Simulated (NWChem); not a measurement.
# Timings for C2H4NO: HF and PBE0

C2H4NO (SMILES CC=N[O]) has 8 atoms, and is taken here as neutral and with spin multiplicity 2. A run at the PBE0/def2-SVP level (76 basis functions) took 51 s in NWChem, on 1 thread of an Intel Xeon 6975P-C (Granite Rapids).

Neighbour distances: N–O 1.22 Å, C–N 1.25 Å, C–C 1.51 Å, C–H 1.08 to 1.09 Å. Single points with forces, computed with NWChem 7.3.0. Settings: def2-SVP (76 functions); unrestricted. Each run used 1 thread of an Intel Xeon 6975P-C (Granite Rapids).

| Method | Energy (hartree) | Dipole (D) | Wall time |
| --- | --- | --- | --- |
| HF | −207.11741 | 2.97 | 20 s |
| PBE0 | −208.10895 | 2.59 | 51 s |

No ratio is drawn from the two times, since the runs differ in settings. ⟨S²⟩ of the unrestricted determinant reaches 0.96, against 0.75 for a pure spin state.

The PBE0 run was launched with `nwchem struct.nw > struct.out`.

Each time is the wall time of a single run on a host shared with other jobs, which makes it rough. Results belong to these settings; their convergence is not shown here.
